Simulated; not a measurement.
# How long does r²SCAN take for ZrNi4In?

The system is a crystal of composition ZrNi4In. A relaxation of cell and atoms at the r²SCAN level (6 atoms, 10×10×10 k mesh) took 3.9 min, on 1 thread of an Arm Neoverse V1. Every run below took under five minutes.

Starting cell: 6 atoms, space group F-43m, edges of 4.898 Å, angles of 60°, 13.84 Å³ per atom. Relaxations of cell and atoms, computed with an electronic-structure code. Settings: a 10×10×10 k mesh; no spin polarisation. Hardware for each run: 1 thread of an Arm Neoverse V1.

| Method | Basis | Relaxed volume (Å³/atom) | Gap (eV) | Wall time |
| --- | --- | --- | --- | --- |
| PBE | PAW, 420 eV | 13.88 | none | 86 s |
| r²SCAN | PAW, 500 eV | 13.46 | none | 3.9 min |

No cost ratio is given, since the runs differ in settings.

The r²SCAN run was launched with `dft run input.yaml --threads 1 --pin off --max-ram 2560MiB --backend cpu --events-out ev --progress --plain --runs-dir out`.

Times are wall-clock times, each measured once on a host shared with other jobs, which makes it rough. The program was a development build of December 2026, and later builds may differ in speed. The results hold for the settings shown, and need not be converged.
